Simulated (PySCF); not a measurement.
# C5H7Lu: results and run times by method

C5H7Lu has 13 atoms, and is taken here as neutral and with spin multiplicity 1. A run at the CAM-B3LYP level (186 basis functions) took 22 s in PySCF, on 4 threads of an Arm Neoverse V1, building on an earlier run. Every run below took under a minute.

Neighbour distances: Lu–C 2.56 to 2.57 Å, C–C 1.41 to 1.42 Å, Lu–H 1.95 to 1.96 Å, C–H 1.09 Å. Single points with forces, run with PySCF 2.14.0. Settings: Lu def2-SVP with ECP28, C def2-SVP, H def2-SVP (186 functions); density fitting; started from an earlier run. Each one ran with 4 threads of an Arm Neoverse V1.

| Method | Energy (hartree) | HOMO–LUMO gap (eV) | Dipole (D) | Wall time |
| --- | --- | --- | --- | --- |
| revPBE | −1431.11306 | 2.96 | 2.29 | 14 s |
| CAM-B3LYP | −1430.60363 | 7.26 | 2.26 | 22 s |

No ratio is drawn from the two times, because of a start from an earlier run.

The CAM-B3LYP run was launched with `OMP_NUM_THREADS=4 python run.py`.

Times are wall-clock times, each measured once on a shared host, where other jobs can slow it. The results hold for the settings shown, and need not be converged.
